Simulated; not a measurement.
# C3H2AlMg at 2 levels of theory: results, times and hardware

C3H2AlMg has 7 atoms, and is taken here with a charge of −1 and with spin multiplicity 1. A run at the r²SCAN-D4/def2-SVPD level (121 basis functions) finished in 2.4 s, on 2 threads of an Arm Neoverse V2. Every run below took under ten seconds.

Neighbour distances include: Mg–Al 2.64 Å, Al–C 2.06 to 2.21 Å, Mg–C 2.53 to 2.68 Å, C–C 1.32 to 1.33 Å. Single points, computed with an electronic-structure code. Each run used 2 threads of an Arm Neoverse V2.

| Method | Basis | Energy (hartree) | Wall time | Notes |
| --- | --- | --- | --- | --- |
| r²SCAN-D4 | def2-SVPD (121 functions) | −557.60954 | 2.4 s | no search from other starts |
| HF | STO-3G (35 functions) | −549.01489 | 0.12 s |  |

No ratio is drawn from the two times, since the runs differ in settings.

The r²SCAN-D4/def2-SVPD run was launched with `dft run input.yaml --threads 2 --pin off --max-ram 4350MiB --events-out events.jsonl --progress --plain --runs-dir runs`.

Each time is the wall time of a single run on a shared host, where other jobs can slow it. The times of the program are those of a development build of December 2026. Unless noted, its times include a search for a lower state from other starts. Results belong to these settings; their convergence is not shown here.
